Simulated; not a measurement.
# The cost of calculations on C8H20N2O2W

C8H20N2O2W has 33 atoms, and is taken here with a charge of +1 and with spin multiplicity 2. A run at the PBE0-D4/def2-SVP level (300 basis functions) finished in 81 s, on 4 threads of an Arm Neoverse V1.

Neighbour distances include: W–O 1.90 Å, W–N 1.77 Å, C–O 1.44 Å, C–C 1.53 Å. Single points, computed with an electronic-structure code. Settings: def2-SVP (300 functions); unrestricted; no search from other starts; core potential. Hardware for each run: 4 threads of an Arm Neoverse V1.
- PBE-D4 (started from an earlier run): 18 s; energy −642.72075 hartree
- PBE0-D4: 81 s; energy −642.68930 hartree

No cost ratio is given, since the runs differ in settings.

The PBE0-D4 run was launched with `dft run in.yaml --threads 4 --pin off --events-out ev --progress --plain --max-ram 6963MiB`.

Each time is the wall time of a single run on a shared host, where other jobs can slow it. The times of the program are those of a development build of December 2026. The results hold for the settings shown, and need not be converged.
